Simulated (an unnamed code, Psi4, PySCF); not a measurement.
# What PBE and CCSD(T) cost for YClF2

YClF2 (SMILES [F][Y]([F])[Cl]) has 4 atoms, and is taken here as neutral and with spin multiplicity 1. A run at the CCSD(T)/def2-TZVPP level (160 basis functions) needed 25 s in the unnamed code, on 4 threads of an Arm Neoverse V1.

Neighbour distances: Y–Cl 2.47 Å, Y–F 1.98 Å. Single points, computed with the unnamed code. Settings: core potential. Each run used 4 threads of an Arm Neoverse V1.

| Method | Basis | Energy (hartree) | Correlation energy (hartree) | HOMO–LUMO gap (eV) | Dipole (D) | Wall time | Notes |
| --- | --- | --- | --- | --- | --- | --- | --- |
| BLYP-D4 | def2-TZVPP (160 functions) | −698.54867 | – | 4.02 | – | 1.2 s |  |
| revPBE-D4 | def2-TZVPP (160 functions) | −698.46783 | – | 4.28 | – | 0.90 s |  |
| B97M-V | def2-TZVPP (160 functions) | −698.40527 | – | 4.87 | – | 4.6 s |  |
| r²SCAN-D4 | def2-TZVPP (160 functions) | −698.49228 | – | 5.07 | 0.74 | 2.6 s | also forces |
| HSE06-D4 | def2-TZVPP (160 functions) | −698.21609 | – | 5.65 | – | 1.5 s |  |
| PBE0-D4 | def2-TZVPP (160 functions) | −698.23325 | – | 6.42 | – | 1.2 s |  |
| ωB97X-V | def2-TZVPP (160 functions) | −698.42679 | – | 10.70 | – | 4.3 s |  |
| B2PLYP | def2-TZVPP (160 functions) | −698.27623 | – | – | – | 2.5 s | 7 frozen orbitals |
| MP2 | def2-QZVPP (265 functions) | −697.73918 | −1.06395 | – | – | 3.4 s | 7 frozen orbitals |
| RPA@PBE | def2-TZVPP (160 functions) | −698.00804 | −1.42178 | – | – | 2.6 s | 7 frozen orbitals |
| CCSD(T) | def2-TZVPP (160 functions) | −697.63621 | −0.98850 | – | – | 25 s | 7 frozen orbitals |

At the same numerical settings on the same kind of machine, B2PLYP/def2-TZVPP took about 2.1 times as long as BLYP-D4/def2-TZVPP, RPA@PBE/def2-TZVPP about 2.1 times and CCSD(T)/def2-TZVPP about 21 times. No ratio to BLYP-D4/def2-TZVPP is drawn for r²SCAN-D4/def2-TZVPP or MP2/def2-QZVPP, since the runs differ in settings.

Neighbour distances: Y–Cl 2.47 Å, Y–F 1.98 Å. Single points, run with PySCF 2.14.0. Settings: def2-TZVPP (160 functions); density fitting; core potential. Hardware for each run: 2 threads of an Intel Xeon 6975P-C (Granite Rapids).

| Method | Energy (hartree) | Correlation energy (hartree) | HOMO–LUMO gap (eV) | Dipole (D) | Notes |
| --- | --- | --- | --- | --- | --- |
| PBE-D4 | −698.21658 | – | 4.23 | 0.70 |  |
| r²SCAN-D4 | −698.49234 | – | 5.07 | 0.74 |  |
| ωB97M-V | −698.44407 | – | 10.10 | 0.68 |  |
| B2PLYP | −698.27621 | – | – | – | 7 frozen orbitals |
| MP2 | −697.59098 | −0.94330 | – | – | 7 frozen orbitals |
| CCSD(T) | −697.63663 | −0.98895 | – | – | 7 frozen orbitals |

MP2 gives 95 % of the correlation energy of CCSD(T).

Neighbour distances: Y–Cl 2.47 Å, Y–F 1.98 Å. Single points, run with Psi4 1.11. Settings: density fitting; core potential. Each one ran with 2 threads of an AMD EPYC 7R43 (Zen 3).

| Method | Basis | Energy (hartree) | Correlation energy (hartree) | HOMO–LUMO gap (eV) | Dipole (D) | Notes |
| --- | --- | --- | --- | --- | --- | --- |
| PBE-D4 | def2-TZVPP (160 functions) | −698.21656 | – | 4.22 | 0.67 |  |
| r²SCAN-D4 | def2-TZVPP (160 functions) | −698.49224 | – | 5.07 | 0.71 |  |
| ωB97M-V | def2-TZVPP (160 functions) | −698.44398 | – | 10.13 | 0.66 |  |
| MP2 | def2-QZVPP (265 functions) | −697.73888 | −1.06368 | – | – | 7 frozen orbitals; density fitting for correlation |
| CCSD(T) | def2-TZVPP (160 functions) | −697.63700 | −0.98932 | – | – | 7 frozen orbitals; density fitting for correlation |

No ratio to PBE-D4/def2-TZVPP is drawn for the higher levels, since the runs differ in settings.

The CCSD(T)/def2-TZVPP (unnamed code) run was launched with `dft run in.yaml --threads 4 --pin off --events-out ev --progress --plain --max-ram 10444MiB`.

Times are wall-clock times, each measured once on a shared host, where other jobs can slow it. The times of the unnamed code are those of a development build of December 2026. Unless noted, its times include a search for a lower state from other starts. Results belong to these settings; their convergence is not shown here.
